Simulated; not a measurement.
# C2H8KNSn: results and run times by method

C2H8KNSn (SMILES CC[NH][SnH2][K]) has 13 atoms, and is taken here as neutral and with spin multiplicity 1. A run at the r²SCAN-D4/def2-SVP level (132 basis functions) finished in 3.3 s, on 2 threads of an Arm Neoverse V2.

Neighbour distances include: K–Sn 3.23 Å, Sn–N 2.10 Å, C–N 1.41 Å, C–C 1.52 Å. Single points, run with an electronic-structure code. Hardware for each run: 2 threads of an Arm Neoverse V2.

| Method | Basis | Energy (hartree) | Wall time | Notes |
| --- | --- | --- | --- | --- |
| r²SCAN-D4 | def2-SVP (132 functions) | −949.76783 | 3.3 s | no search from other starts; core potential |
| HF | STO-3G (63 functions) | −6689.60469 | 0.65 s |  |

No cost ratio is given, since the runs differ in settings.

The r²SCAN-D4/def2-SVP run was launched with `dft run input.yaml --threads 2 --pin off --max-ram 4350MiB --events-out events.jsonl --progress --plain --runs-dir runs`.

Each time is the wall time of a single run on a shared host, where other jobs can slow it. The times of the program are those of a development build of December 2026. Unless noted, its times include a search for a lower state from other starts. Results belong to these settings; their convergence is not shown here.
